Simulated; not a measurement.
How long does SC-NEVPT2 take for GeSi2H?

GeSi2H has 4 atoms, and is taken here with a charge of +1 and with spin multiplicity 5, which need not be its ground state. A run at the SC-NEVPT2(8,8)/STO-3G level (37 basis functions) finished in 3.9 s, on 1 thread of an Arm Neoverse V2. Every run below took under a minute.

Neighbour distances: Ge–Si 2.36 Å, Ge–H 1.55 Å. Single points, run with an electronic-structure code. Hardware for each run: 1 thread of an Arm Neoverse V2.

Method          Basis                   Energy (hartree)  Correlation energy (hartree)  Wall time  Notes
PBE             cc-pVDZ (68 functions)  −2655.50634       –                             11 s       unrestricted
B97M-V          cc-pVDZ (68 functions)  −2655.56804       –                             39 s       unrestricted
r²SCAN          cc-pVDZ (68 functions)  −2656.03940       –                             26 s       unrestricted; also forces
HF              cc-pVDZ (68 functions)  −2653.37495       –                             9.5 s      unrestricted
B3LYP           cc-pVDZ (68 functions)  −2656.18426       –                             5.0 s      unrestricted
PBE0            cc-pVDZ (68 functions)  −2655.60156       –                             6.5 s      unrestricted; also forces
ωB97M-V         cc-pVDZ (68 functions)  −2655.94321       –                             34 s       unrestricted; also forces
PBE-QIDH        cc-pVDZ (68 functions)  −2655.01256       –                             19 s       24 frozen orbitals; unrestricted
MP2             cc-pVDZ (68 functions)  −2653.55548       −0.18052                      14 s       24 frozen orbitals; unrestricted
RPA@PBE         cc-pVDZ (68 functions)  −2653.74135       −0.40883                      18 s       24 frozen orbitals; unrestricted
SC-NEVPT2(8,8)  STO-3G (37 functions)   −2623.28367       –                             3.9 s      frozen core; restricted open-shell

No ratio to PBE/cc-pVDZ is drawn for the higher levels, because of different settings or searches for a lower state.

The SC-NEVPT2(8,8)/STO-3G run was launched with:
    dft run in.yaml --threads 1 --pin off --events-out ev --progress --plain --max-ram 2393MiB

Each time is the wall time of a single run on a host shared with other jobs, which makes it rough. The program was a development build of December 2026, and later builds may differ in speed. Unless noted, its times include a search for a lower state from other starts. The results hold for the settings shown, and need not be converged.
